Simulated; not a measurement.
# What PBEsol and HSE06 cost for Zn2GeSiP4

The system is a periodic cell of composition Zn2GeSiP4. A run at the HSE06 level (64 atoms, 1×1×1 k mesh) needed 5.5 min, on 7 threads of an Arm Neoverse V2. Every run below took under ten minutes.

Starting cell: 64 atoms, space group P1, edges of 10.776, 10.776 and 10.577 Å, angles of 90°, 19.19 Å³ per atom. Relaxation of the atoms and part of the cell, computed with an electronic-structure code. Further output: populations. Settings: plane waves to 420 eV with PAW; a 1×1×1 shifted k mesh; no spin polarisation; symmetry off. PBEsol took 92 s on 7 threads of an Arm Neoverse V2. Result: relaxed volume 19.19 Å³/atom, gap 1.66 eV.

Another cell: 64 atoms, space group P1, edges of 10.779, 10.777 and 10.573 Å, angles of 90°, 19.19 Å³ per atom. Single point with forces, populations and analysis of states, run with an electronic-structure code. Settings: plane waves to 420 eV with PAW; a 1×1×1 k mesh; no spin polarisation. HSE06 took 5.5 min on 7 threads of an Arm Neoverse V2. Result: gap 1.99 eV, largest force 0.540 eV/Å.

The forces show that the atoms are well away from equilibrium.

The HSE06 run was launched with `dft run in.yaml --threads 7 --pin off --max-ram 26600MiB --runs-dir r --events-out ev --progress --plain`.

Times are wall-clock times, each measured once on a host shared with other jobs, which makes it rough. The program was a development build of December 2026, and later builds may differ in speed. Gaps are read on the k mesh, which can miss the band edges. The results hold for the settings shown, and need not be converged.
